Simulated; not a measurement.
# Timings for C5H3ClO: HF and r²SCAN

C5H3ClO (SMILES C#CCC(Cl)=C=O) has 10 atoms, and is taken here as neutral and with spin multiplicity 1. A run at the r²SCAN-D4/def2-SVP level (117 basis functions) needed 2.4 s, on 2 threads of an Arm Neoverse V1. Every run below took under ten seconds.

Neighbour distances: C–Cl 1.76 Å, C–O 1.16 Å, C–C 1.20 to 1.51 Å, C–H 1.05 to 1.09 Å. Single points, run with an electronic-structure code. Each run used 2 threads of an Arm Neoverse V1.
- r²SCAN-D4 (def2-SVP, 117 functions; no search from other starts): 2.4 s; energy −727.11150 hartree
- HF (STO-3G, 42 functions): 0.24 s; energy −717.02005 hartree

No cost ratio is given, since the runs differ in settings.

The r²SCAN-D4/def2-SVP run was launched with `dft run input.yaml --threads 2 --pin off --max-ram 4350MiB --events-out events.jsonl --progress --plain --runs-dir runs`.

Times are wall-clock times, each measured once on a host shared with other jobs, which makes it rough. The program was a development build of December 2026, and later builds may differ in speed. Unless noted, its times include a search for a lower state from other starts. The results hold for the settings shown, and need not be converged.
